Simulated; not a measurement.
What PBE and CCSD(T) cost for CH4BS

CH4BS has 7 atoms, and is taken here with a charge of +1 and with spin multiplicity 1. A run at the CCSD(T)/def2-TZVPP level (160 basis functions) needed 14 s, on 2 threads of an Arm Neoverse V1.

Neighbour distances: B–S 1.79 Å, B–C 1.37 Å, S–H 1.36 Å, C–H 1.09 Å. Single points, computed with an electronic-structure code. Settings: def2-TZVPP (160 functions). Each one ran with 2 threads of an Arm Neoverse V1.

Method     Energy (hartree)  Correlation energy (hartree)  HOMO–LUMO gap (eV)  Wall time  Notes
PBE-D4     −462.95862        –                             –                   1.2 s
r²SCAN-D4  −463.15390        –                             –                   2.7 s
B3LYP-D4   −463.25628        –                             –                   1.8 s
PBE0-D4    −462.99860        –                             4.95                1.8 s
ωB97M-V    −463.15958        –                             –                   5.5 s
CCSD(T)    −462.58853        −0.48746                      –                   14 s       7 frozen orbitals

With matching settings and hardware, r²SCAN-D4 took about 2.2 times as long as PBE-D4, ωB97M-V about 4.4 times and CCSD(T) about 11 times.

The CCSD(T) run was launched with:
    dft run in.yaml --threads 2 --pin off --events-out ev --progress --plain --max-ram 4352MiB

Times are wall-clock times, each measured once on a shared host, where other jobs can slow it. The times of the program are those of a development build of December 2026. Unless noted, its times include a search for a lower state from other starts. Results belong to these settings; their convergence is not shown here.
